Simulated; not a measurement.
The cost of calculations on Sc3InB

The system is a crystal of composition Sc3InB. A run at the r²SCAN level (10 atoms, 6×6×6 k mesh) took 1.7 min, on 1 thread of an Intel Xeon at 2.5 GHz (Skylake/Cascade Lake). Every run below took under five minutes.

Starting cell: 5 atoms, space group P6/mmm, edges of 5.110, 5.110 and 4.612 Å, angles of 90°, 90° and 120°, 20.86 Å³ per atom. Relaxation of cell and atoms, computed with an electronic-structure code. Settings: plane waves to 420 eV with PAW; a 4×4×4 k mesh; no spin polarisation. PBE took 35 s on 1 thread of an Intel Xeon at 2.5 GHz (Skylake/Cascade Lake). Result: relaxed volume 22.46 Å³/atom, no gap.

Another cell: 10 atoms, space group P6/mmm, edges of 6.169, 6.169 and 6.221 Å, angles of 90°, 90° and 120°, 20.50 Å³ per atom. Single point with forces and stress, run with an electronic-structure code. Settings: plane waves to 500 eV with PAW; a 6×6×6 k mesh; no spin polarisation. r²SCAN took 1.7 min on 1 thread of an Intel Xeon at 2.5 GHz (Skylake/Cascade Lake). Result: no gap, pressure −0.7 GPa, largest force 0.029 eV/Å.

The r²SCAN run was launched with:
    dft run input.yaml --threads 1 --pin off --max-ram 2560MiB --backend cpu --events-out ev --progress --plain --runs-dir out

Each time is the wall time of a single run on a shared host, where other jobs can slow it. The program was a development build of December 2026, and later builds may differ in speed. Results belong to these settings; their convergence is not shown here.
